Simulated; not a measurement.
# The cost of calculations on Ga48N2O70

The system is a supercell of composition Ga48N2O70. A run at the HSE06 level (120 atoms, 1×1×1 shifted k mesh) took 85 s, on one NVIDIA GB300 GPU and 8 threads of an Arm Neoverse V2. Every run below took under five minutes.

Cell: 120 atoms, edges of 12.277, 9.142 and 11.621 Å, angles of 90°, 103.7° and 90°, 10.56 Å³ per atom. Single point with forces, populations and analysis of states, run with an electronic-structure code. Settings: plane waves to 420 eV with PAW; a 1×1×1 shifted k mesh; no spin polarisation; symmetry off. HSE06 took 85 s on one NVIDIA GB300 GPU and 8 threads of an Arm Neoverse V2. Result: gap 4.63 eV, largest force 0.188 eV/Å.

Starting cell: 120 atoms, edges of 12.277, 9.142 and 11.621 Å, angles of 90°, 103.7° and 90°, 10.56 Å³ per atom. Its atoms' positions may differ from those above. Relaxation of the atoms, run with an electronic-structure code. Further output: populations. Settings: plane waves to 420 eV with PAW; a 1×1×1 shifted k mesh; no spin polarisation; symmetry off. PBEsol took 18 s on one NVIDIA GB300 GPU and 8 threads of an Arm Neoverse V2. Result: gap 3.04 eV.

The HSE06 run was launched with `dft run in.yaml --threads 8 --pin off --max-ram 118750MiB --runs-dir r --events-out ev --progress --plain --backend cuda --devices 0,`.

Each time is the wall time of a single run on a host shared with other jobs, which makes it rough. Other jobs may have used the GPU too. The times of the program are those of a development build of December 2026. Gaps lie between the cell's highest filled and lowest empty level on the k mesh. Results belong to these settings; their convergence is not shown here.
